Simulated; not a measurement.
# The cost of calculations on C2HInLiO

C2HInLiO has 6 atoms, and is taken here as neutral and with spin multiplicity 2. A run at the r²SCAN-D4/def2-SVP level (82 basis functions) finished in 12 s, on 1 thread of an Intel Xeon at 2.5 GHz (Skylake/Cascade Lake). Every run below took under a minute.

Neighbour distances include: In–C 2.30 to 2.46 Å, C–O 1.27 Å, C–C 1.31 Å, Li–O 1.73 Å. Single points, computed with an electronic-structure code. Settings: unrestricted. Each one ran with 1 thread of an Intel Xeon at 2.5 GHz (Skylake/Cascade Lake).

| Method | Basis | Energy (hartree) | Wall time | Notes |
| --- | --- | --- | --- | --- |
| r²SCAN-D4 | def2-SVP (82 functions) | −349.51286 | 12 s | no search from other starts; core potential |
| HF | STO-3G (48 functions) | −5839.29528 | 53 s |  |

No cost ratio is given, since the runs differ in settings. ⟨S²⟩ of the unrestricted determinant reaches 1.97, against 0.75 for a pure spin state. A busy host probably lengthened the run of HF/STO-3G.

The r²SCAN-D4/def2-SVP run was launched with `dft run input.yaml --threads 1 --pin off --max-ram 2610MiB --events-out events.jsonl --progress --plain --runs-dir runs`.

Each time is the wall time of a single run on a host shared with other jobs, which makes it rough. The times of the program are those of a development build of December 2026. Unless noted, its times include a search for a lower state from other starts. The results hold for the settings shown, and need not be converged.
